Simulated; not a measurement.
# How long does CCSD(T) take for C2H6F2Si?

C2H6F2Si has 11 atoms, and is taken here as neutral and with spin multiplicity 1. A run at the CCSD(T)/def2-TZVPP level (250 basis functions) needed 1.7 min, on 8 threads of an Arm Neoverse V1. Every run below took under five minutes.

Neighbour distances include: Si–F 1.61 to 1.63 Å, Si–C 2.06 to 2.24 Å, C–C 1.41 Å, Si–H 1.49 to 1.58 Å. The geometry comes from a search for a transition state. Single points, run with an electronic-structure code. Each one ran with 8 threads of an Arm Neoverse V1.

| Method | Basis | Energy (hartree) | Correlation energy (hartree) | HOMO–LUMO gap (eV) | Wall time | Notes |
| --- | --- | --- | --- | --- | --- | --- |
| BLYP-D4 | def2-TZVPP (250 functions) | −569.10492 | – | – | 1.2 s |  |
| PBE-D4 | def2-TZVPP (250 functions) | −568.71106 | – | – | 1.2 s |  |
| B97M-V | def2-TZVPP (250 functions) | −569.01301 | – | – | 4.9 s |  |
| r²SCAN-D4 | def2-TZVPP (250 functions) | −569.00342 | – | – | 2.4 s |  |
| HF | STO-3G (35 functions) | −559.80163 | – | – | 0.10 s |  |
| B3LYP-D4 | def2-TZVPP (250 functions) | −569.19091 | – | – | 1.5 s |  |
| PBE0-D4 | def2-TZVPP (250 functions) | −568.74747 | – | 6.10 | 1.9 s |  |
| ωB97M-V | def2-TZVPP (250 functions) | −569.03606 | – | – | 4.7 s |  |
| B2PLYP | def2-TZVPP (250 functions) | −568.84989 | – | – | 3.9 s | 9 frozen orbitals |
| MP2 | def2-QZVPP (478 functions) | −568.26670 | −1.07355 | – | 12 s | 9 frozen orbitals |
| RPA@PBE | def2-TZVPP (250 functions) | −568.68925 | −1.58641 | – | 3.2 s | 9 frozen orbitals |
| CCSD(T) | def2-TZVPP (250 functions) | −568.23196 | −1.06124 | – | 1.7 min | 9 frozen orbitals |

With matching settings and hardware, B2PLYP/def2-TZVPP took about 3.3 times as long as PBE-D4/def2-TZVPP, RPA@PBE/def2-TZVPP about 2.7 times and CCSD(T)/def2-TZVPP about 87 times. No ratio to PBE-D4/def2-TZVPP is drawn for MP2/def2-QZVPP, since the runs differ in settings.

The CCSD(T)/def2-TZVPP run was launched with `dft run in.yaml --threads 8 --pin off --events-out ev --progress --plain --max-ram 19148MiB`.

Each time is the wall time of a single run on a host shared with other jobs, which makes it rough. The program was a development build of December 2026, and later builds may differ in speed. Unless noted, its times include a search for a lower state from other starts. Results belong to these settings; their convergence is not shown here.
